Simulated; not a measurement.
# What HF and r²SCAN cost for CH6Ge2Si

CH6Ge2Si has 10 atoms, and is taken here as neutral and with spin multiplicity 1. A run at the r²SCAN-D4/def2-SVP level (126 basis functions) took 3.3 s, on 2 threads of an Arm Neoverse V1.

Neighbour distances include: Ge–Ge 2.62 Å, Ge–Si 2.28 Å, Ge–C 2.03 Å, Ge–H 1.60 Å. Single points, run with an electronic-structure code. Hardware for each run: 2 threads of an Arm Neoverse V1.

| Method | Basis | Energy (hartree) | Wall time | Notes |
| --- | --- | --- | --- | --- |
| r²SCAN-D4 | def2-SVP (126 functions) | −4484.43864 | 3.3 s | no search from other starts |
| HF | STO-3G (56 functions) | −4429.87458 | 0.42 s |  |

No cost ratio is given, since the runs differ in settings.

The r²SCAN-D4/def2-SVP run was launched with `dft run input.yaml --threads 2 --pin off --max-ram 4350MiB --events-out events.jsonl --progress --plain --runs-dir runs`.

Each time is the wall time of a single run on a shared host, where other jobs can slow it. The times of the program are those of a development build of December 2026. Unless noted, its times include a search for a lower state from other starts. The results hold for the settings shown, and need not be converged.
